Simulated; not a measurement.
# The cost of calculations on K2Na2

K2Na2 has 4 atoms, and is taken here with a charge of +1 and with spin multiplicity 2. A run at the CCSD(T)/def2-TZVPP level (130 basis functions) took 62 s, on 4 threads of an Arm Neoverse V2, building on an earlier run. Every run below took under five minutes.

Neighbour distances: K–K 4.40 Å, K–Na 3.54 to 4.10 Å, Na–Na 3.46 Å. Single points, run with an electronic-structure code. Settings: unrestricted; no search from other starts; started from an earlier run. Each run used 4 threads of an Arm Neoverse V2.
- PBE (def2-TZVP, 130 functions): 2.8 s; energy −1523.62574 hartree
- r²SCAN (def2-TZVP, 130 functions): 7.5 s; energy −1524.15119 hartree
- PBE0 (def2-TZVP, 130 functions): 3.8 s; energy −1523.74963 hartree
- CCSD(T) (def2-TZVPP, 130 functions; 12 frozen orbitals): 62 s; energy −1522.61842 hartree, correlation energy −0.71617 hartree

No ratio to PBE/def2-TZVP is drawn for r²SCAN/def2-TZVP, PBE0/def2-TZVP or CCSD(T)/def2-TZVPP, because of different settings or a start from an earlier run. ⟨S²⟩ of the unrestricted determinant reaches 0.96, against 0.75 for a pure spin state.

The CCSD(T)/def2-TZVPP run was launched with `dft run in.yaml --threads 4 --pin off --events-out ev --progress --plain --max-ram 3916MiB`.

Each time is the wall time of a single run on a host shared with other jobs, which makes it rough. The program was a development build of December 2026, and later builds may differ in speed. Results belong to these settings; their convergence is not shown here.
